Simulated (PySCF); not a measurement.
# Timings for C5H14GaP: KT3 and PBE0

C5H14GaP (SMILES C[P+](C)([GaH3-])C1CC1) has 21 atoms, and is taken here as neutral and with spin multiplicity 1. An NMR calculation at the PBE0/pcSseg-1 level (220 basis functions) took 33 s in PySCF, on 1 thread of an Intel Xeon 6975P-C (Granite Rapids).

Neighbour distances include: Ga–P 2.45 Å, C–P 1.81 to 1.82 Å, C–C 1.49 to 1.51 Å, Ga–H 1.58 to 1.59 Å. NMR calculations, run with PySCF 2.14.0 (with in-house routines). Settings: pcSseg-1 (220 functions); density fitting. Each run used 1 thread of an Intel Xeon 6975P-C (Granite Rapids).

| Method | Mean C shielding (ppm) | Mean H shielding (ppm) | HOMO–LUMO gap (eV) | Wall time | Notes |
| --- | --- | --- | --- | --- | --- |
| KT3 | 172.6 | 29.79 | 6.18 | 40 s |  |
| PBE0 | 176.0 | 29.70 | 8.51 | 33 s | continuum solvent, dimethylsulfoxide; also field gradients |

No cost ratio is given, since the runs differ in settings.

Each time is the wall time of a single run on a host shared with other jobs, which makes it rough. Results belong to these settings; their convergence is not shown here.
